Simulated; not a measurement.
# C4H5BrSeSi: results and run times by method

C4H5BrSeSi (SMILES [SiH3]c1[se]ccc1Br) has 12 atoms, and is taken here as neutral and with spin multiplicity 1. A run at the CCSD(T)/def2-SVP level (163 basis functions) took 3.1 min, on 2 threads of an Intel Xeon at 2.5 GHz (Skylake/Cascade Lake). Every run below took under five minutes.

Neighbour distances include: C–Br 1.88 Å, C–Se 1.85 to 1.87 Å, Si–C 1.87 Å, C–C 1.37 to 1.43 Å. Single points, run with an electronic-structure code. Each one ran with 2 threads of an Intel Xeon at 2.5 GHz (Skylake/Cascade Lake).

| Method | Basis | Energy (hartree) | Correlation energy (hartree) | Wall time | Notes |
| --- | --- | --- | --- | --- | --- |
| MP2 | def2-TZVPP (332 functions) | −5416.92456 | −1.31449 | 57 s | 27 frozen orbitals |
| CCSD(T) | def2-SVP (163 functions) | −5415.89252 | −1.16993 | 3.1 min | 27 frozen orbitals |

No cost ratio is given, since the runs differ in settings.

Another geometry was used too. Neighbour distances include: C–Br 1.90 Å, C–Se 1.85 to 1.87 Å, Si–C 1.89 Å, C–C 1.36 to 1.41 Å. Single point, computed with an electronic-structure code. Settings: def2-SVP (163 functions); no search from other starts. r²SCAN-D4 took 9.0 s on 2 threads of an Intel Xeon at 2.5 GHz (Skylake/Cascade Lake). Result: energy −5419.67986 hartree, HOMO–LUMO gap 4.22 eV.

The CCSD(T)/def2-SVP run was launched with `dft run input.yaml --threads 2 --pin off --max-ram 5220MiB --events-out events.jsonl --progress --plain --runs-dir runs`.

Times are wall-clock times, each measured once on a host shared with other jobs, which makes it rough. The times of the program are those of a development build of December 2026. Unless noted, its times include a search for a lower state from other starts. Results belong to these settings; their convergence is not shown here.
